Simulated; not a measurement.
C8H16 at 11 levels of theory: results, times and hardware

C8H16 (SMILES CC1(C)CCCCC1) has 24 atoms, and is taken here as neutral and with spin multiplicity 1. A run at the CCSD(T)/def2-TZVPP level (472 basis functions) took 45 s, on one NVIDIA H100 GPU and 5 threads of an AMD EPYC 7R13 (Zen 3). Every run below took under a minute.

Neighbour distances: C–C 1.52 to 1.53 Å, C–H 1.09 to 1.10 Å. Single points, run with an electronic-structure code. Each one ran with one NVIDIA H100 GPU and 5 threads of an AMD EPYC 7R13 (Zen 3).

Method     Basis                       Energy (hartree)  Correlation energy (hartree)  HOMO–LUMO gap (eV)  Dipole (D)  Wall time  Notes
LDA        def2-TZVPP (472 functions)  −311.63765        –                             6.97                –           21 s
revPBE-D4  def2-TZVPP (472 functions)  −314.58109        –                             7.14                –           20 s
B97M-V     def2-TZVPP (472 functions)  −314.63666        –                             7.57                –           19 s
r²SCAN-D4  def2-TZVPP (472 functions)  −314.42585        –                             8.00                0.14        15 s       also forces
HSE06-D4   def2-TZVPP (472 functions)  −314.22702        –                             8.40                –           20 s
LC-ωPBE    def2-TZVPP (472 functions)  −314.43206        –                             13.90               –           23 s
PBE0-D4    def2-TZVPP (472 functions)  −314.24891        –                             9.17                –           20 s
PBE-QIDH   def2-TZVPP (472 functions)  −314.19596        –                             –                   –           18 s       8 frozen orbitals
MP2        def2-QZVPP (936 functions)  −313.88534        −1.48522                      –                   –           20 s       8 frozen orbitals
RPA@PBE    def2-TZVPP (472 functions)  −314.64918        −2.33722                      –                   –           14 s       8 frozen orbitals
CCSD(T)    def2-TZVPP (472 functions)  −313.92473        −1.53891                      –                   –           45 s       8 frozen orbitals

No ratio to LDA/def2-TZVPP is drawn for the higher levels, because of different settings or a GPU on a shared host. A busy host probably lengthened these runs.

The CCSD(T)/def2-TZVPP run was launched with:
    dft run in.yaml --threads 5 --pin off --events-out ev --progress --plain --max-ram 66560MiB --backend cuda --devices 0, --max-vram 37GiB

Times are wall-clock times, each measured once on a host shared with other jobs, which makes it rough. Other jobs may have used the GPU too. The times of the program are those of a development build of December 2026. Unless noted, its times include a search for a lower state from other starts. Results belong to these settings; their convergence is not shown here.
